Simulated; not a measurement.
# What PBE and MP2 cost for C6HNO5W

C6HNO5W has 14 atoms, and is taken here as neutral and with spin multiplicity 3, which need not be its ground state. A run at the MP2/def2-SVP level (205 basis functions) needed 6.0 s, on 6 threads of an Intel Xeon 6975P-C (Granite Rapids), building on an earlier run. Every run below took under a minute.

Neighbour distances include: W–N 2.31 Å, W–C 2.02 to 2.12 Å, C–O 1.15 to 1.16 Å, C–N 1.16 Å. Single points, run with an electronic-structure code. Settings: unrestricted; no search from other starts; core potential; started from an earlier run. Each run used 6 threads of an Intel Xeon 6975P-C (Granite Rapids).
- LDA (def2-TZVP, 418 functions): 3.5 s; energy −722.25122 hartree
- PBE-D4 (def2-TZVP, 418 functions): 6.0 s; energy −726.87742 hartree
- r²SCAN-D4 (def2-TZVP, 418 functions): 12 s; energy −727.22996 hartree
- PBE0-D4 (def2-TZVP, 418 functions): 20 s; energy −726.77013 hartree
- r²SCANh-D4 (def2-TZVP, 418 functions): 25 s; energy −727.14834 hartree
- MP2 (def2-SVP, 205 functions; 12 frozen orbitals): 6.0 s; energy −724.57946 hartree, correlation energy −2.18155 hartree

No ratio to PBE-D4/def2-TZVP is drawn for the higher levels, because of different settings or a start from an earlier run.

The MP2/def2-SVP run was launched with `dft run in.yaml --threads 6 --pin off --events-out ev --progress --plain --max-ram 7833MiB`.

Each time is the wall time of a single run on a host shared with other jobs, which makes it rough. The program was a development build of December 2026, and later builds may differ in speed. Results belong to these settings; their convergence is not shown here.
